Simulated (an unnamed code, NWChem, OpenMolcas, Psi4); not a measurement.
# C4H10S at 18 levels of theory: results, times and hardware

C4H10S (SMILES CCSCC) has 15 atoms, and is taken here as neutral and with spin multiplicity 1. A run at the CCSD(T)/def2-TZVPP level (306 basis functions) finished in 12 min in the unnamed code, on 4 threads of an Arm Neoverse V2.

Neighbour distances: C–S 1.81 Å, C–C 1.52 Å, C–H 1.09 Å. Single points, run with the unnamed code. Hardware for each run: 4 threads of an Arm Neoverse V2.

| Method | Basis | Energy (hartree) | Correlation energy (hartree) | HOMO–LUMO gap (eV) | Dipole (D) | Wall time | Notes |
| --- | --- | --- | --- | --- | --- | --- | --- |
| LDA | def2-TZVPP (306 functions) | −553.82062 | – | 5.15 | – | 1.4 s |  |
| revPBE-D4 | def2-TZVPP (306 functions) | −556.62448 | – | 5.27 | – | 2.4 s |  |
| B97M-V | def2-TZVPP (306 functions) | −556.61528 | – | 5.71 | – | 10 s |  |
| r²SCAN-D4 | def2-TZVPP (306 functions) | −556.58439 | – | 5.83 | 1.69 | 5.5 s | also forces |
| HSE06-D4 | def2-TZVPP (306 functions) | −556.36585 | – | 6.48 | – | 3.6 s |  |
| LC-ωPBE | def2-TZVPP (306 functions) | −556.50465 | – | 12.09 | – | 2.9 s |  |
| PBE0-D4 | def2-TZVPP (306 functions) | −556.38436 | – | 7.25 | – | 3.2 s |  |
| B2PLYP | def2-TZVPP (306 functions) | −556.42642 | – | – | – | 6.5 s | 9 frozen orbitals |
| MP2 | def2-QZVPP (598 functions) | −555.86395 | −0.94965 | – | – | 32 s | 9 frozen orbitals |
| RPA@PBE | def2-TZVPP (306 functions) | −556.35470 | −1.51090 | – | – | 6.5 s | 9 frozen orbitals |
| CCSD(T) | def2-TZVPP (306 functions) | −555.88568 | −0.99041 | – | – | 12 min | 9 frozen orbitals |

On like hardware and at like settings, B2PLYP/def2-TZVPP took about 4.7 times as long as LDA/def2-TZVPP, RPA@PBE/def2-TZVPP about 4.7 times and CCSD(T)/def2-TZVPP about 510 times. No ratio to LDA/def2-TZVPP is drawn for r²SCAN-D4/def2-TZVPP or MP2/def2-QZVPP, since the runs differ in settings.

Neighbour distances: C–S 1.81 Å, C–C 1.52 Å, C–H 1.09 Å. Single points, run with Psi4 1.11. Settings: 6-31G* (94 functions).

| Method | Energy (hartree) | Correlation energy (hartree) | HOMO–LUMO gap (eV) | Dipole (D) | Hardware | Notes |
| --- | --- | --- | --- | --- | --- | --- |
| PBE | −556.20634 | – | 5.54 | 1.78 | 1 thread, AMD EPYC 9R45 (Zen 5) | also forces |
| r²SCAN | −556.47859 | – | 6.08 | 1.85 | 1 thread, Intel Xeon 6975P-C (Granite Rapids) | also forces |
| HF | −554.80082 | – | 14.55 | 1.84 | 1 thread, Intel Xeon 6975P-C (Granite Rapids) |  |
| PBE0 | −556.27917 | – | 7.83 | 1.82 | 1 thread, Intel Xeon at 2.7 GHz |  |
| DSD-PBEP86 | −555.88281 | – | – | – | 1 thread, AMD EPYC 9R45 (Zen 5) | 9 frozen orbitals; density fitting for correlation |
| MP2 | −555.44666 | −0.64584 | – | – | 1 thread, Intel Xeon 6975P-C (Granite Rapids) | 9 frozen orbitals |
| MP3 | −555.50154 | −0.70072 | – | – | 1 thread, AMD EPYC 9R45 (Zen 5) | 9 frozen orbitals |
| CCSD(T) | −555.53402 | −0.73320 | – | – | 1 thread, AMD EPYC 9R45 (Zen 5) | 9 frozen orbitals |

No ratio to PBE is drawn for the higher levels, since the runs differ in hardware or settings. MP2 gives 88 % of the correlation energy of CCSD(T).

The geometry is the same as just above. Single points, computed with NWChem 7.3.0. Settings: 6-31G* (94 functions).

| Method | Energy (hartree) | Correlation energy (hartree) | HOMO–LUMO gap (eV) | Dipole (D) | Hardware | Notes |
| --- | --- | --- | --- | --- | --- | --- |
| PBE | −556.20634 | – | 5.54 | 1.78 | 1 thread, AMD EPYC 9R45 (Zen 5) | also forces |
| r²SCAN | −556.47856 | – | 6.08 | 1.85 | 1 thread, Intel Xeon Platinum 8259CL (Cascade Lake) | also forces |
| HF | −554.80082 | – | 14.55 | 1.84 | 1 thread, AMD EPYC 7R13 (Zen 3) | also forces |
| B3LYP | −556.63534 | – | 7.34 | 1.75 | 1 thread, Intel Xeon Platinum 8259CL (Cascade Lake) | also forces |
| B2PLYP | −556.25277 | – | – | – | 1 thread, Intel Xeon Platinum 8259CL (Cascade Lake) | 9 frozen orbitals |
| MP2 | −555.44666 | −0.64584 | – | – | 1 thread, AMD EPYC 7R13 (Zen 3) | 9 frozen orbitals; also forces |
| CCSD(T) | −555.53402 | −0.73320 | – | – | 1 thread, AMD EPYC 9R45 (Zen 5) | 9 frozen orbitals |

MP2 gives 88 % of the correlation energy of CCSD(T).

The geometry is the same as just above. Single points, run with OpenMolcas 26.06. Settings: 6-31G* (94 functions). Hardware for each run: 1 thread of an Arm Neoverse V1.

| Method | Energy (hartree) | Correlation energy (hartree) | HOMO–LUMO gap (eV) | Dipole (D) | Notes |
| --- | --- | --- | --- | --- | --- |
| PBE | −556.20634 | – | 5.54 | 1.78 | also forces |
| r²SCAN | −556.47854 | – | 6.08 | 1.85 | also forces |
| HF | −554.80082 | – | 14.55 | 1.84 | also forces |
| B3LYP | −556.63534 | – | 7.34 | 1.75 | also forces |
| B2PLYP | −556.25277 | – | – | – | 9 frozen orbitals |
| MP2 | −555.44666 | −0.64584 | – | – | 9 frozen orbitals |

The CCSD(T)/def2-TZVPP run was launched with `dft run in.yaml --threads 4 --pin off --events-out ev --progress --plain --max-ram 10444MiB`.

Each time is the wall time of a single run on a shared host, where other jobs can slow it. The times of the unnamed code are those of a development build of December 2026. Unless noted, its times include a search for a lower state from other starts. The results hold for the settings shown, and need not be converged.
